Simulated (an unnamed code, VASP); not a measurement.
# The cost of calculations on MgLuH5

The system is a crystal of composition MgLuH5. A relaxation of cell and atoms at the r²SCAN+rVV10 level (7 atoms, 8×8×4 k mesh) finished in 14 s in the unnamed code, on 4 threads of an Arm Neoverse V2.

Starting cell: 7 atoms, space group P4/mmm, edges of 3.276, 3.276 and 5.226 Å, angles of 90°, 8.01 Å³ per atom. Relaxation of cell and atoms, computed with the unnamed code. Settings: plane waves to 500 eV with PAW; an 8×8×4 k mesh; no spin polarisation. r²SCAN+rVV10 took 14 s on 4 threads of an Arm Neoverse V2. Result: relaxed volume 8.09 Å³/atom, no gap.

The cell is the same as at the start above. Single point with forces, stress and fields on a grid, computed with VASP 6.6.1. Settings: plane waves to 520 eV with PAW (H, Lu, Mg); a 6×6×4 k mesh; no spin polarisation; PBEsol. Result: no gap, pressure 0.0 GPa, largest force 0.014 eV/Å.

The r²SCAN+rVV10 run was launched with `dft run input.yaml --threads 4 --pin off --max-ram 4608MiB --backend cpu --events-out ev --progress --plain --runs-dir out`.

Times are wall-clock times, each measured once on a shared host, where other jobs can slow it. The times of the unnamed code are those of a development build of December 2026. The results hold for the settings shown, and need not be converged.
